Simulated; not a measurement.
# Timings for AlSi95C96: PBEsol and HSE06

The system is a supercell of composition AlSi95C96 with a charge of −2 per cell. A run at the HSE06 level (192 atoms, 1×1×1 shifted k mesh) finished in 2.8 min, on one NVIDIA GB200 GPU and 8 threads of an Arm Neoverse V2. Every run below took under five minutes.

Cell: 192 atoms, edges of 12.312, 15.994 and 10.076 Å, angles of 90°, 10.33 Å³ per atom. Single point with forces, populations and analysis of states, run with an electronic-structure code. Settings: plane waves to 420 eV with PAW; a 1×1×1 shifted k mesh; spin-polarised; symmetry off. HSE06 took 2.8 min on one NVIDIA GB200 GPU and 8 threads of an Arm Neoverse V2. Result: largest force 0.034 eV/Å.

At one k point in this cell, the results of HSE06 may be off.

Starting cell: 192 atoms, edges of 12.312, 15.994 and 10.076 Å, angles of 90°, 10.33 Å³ per atom. Its atoms' positions may differ from those above. Relaxation of the atoms, computed with an electronic-structure code. Further output: populations. Settings: plane waves to 420 eV with PAW; a 1×1×1 shifted k mesh; spin-polarised; symmetry off. PBEsol took 25 s on one NVIDIA GB300 GPU and 8 threads of an Arm Neoverse V2. Result: gap 0.03 eV, net moment 0.61 μB.

The HSE06 run was launched with `dft run in.yaml --threads 8 --pin off --max-ram 118750MiB --runs-dir r --events-out ev --progress --plain --backend cuda --devices 0, --max-vram 170GiB`.

Each time is the wall time of a single run on a shared host, where other jobs can slow it. Other jobs may have used the GPU too. The times of the program are those of a development build of December 2026. With spin, its times can include a search for a lower state. Gaps lie between the cell's highest filled and lowest empty level on the k mesh. The results hold for the settings shown, and need not be converged.
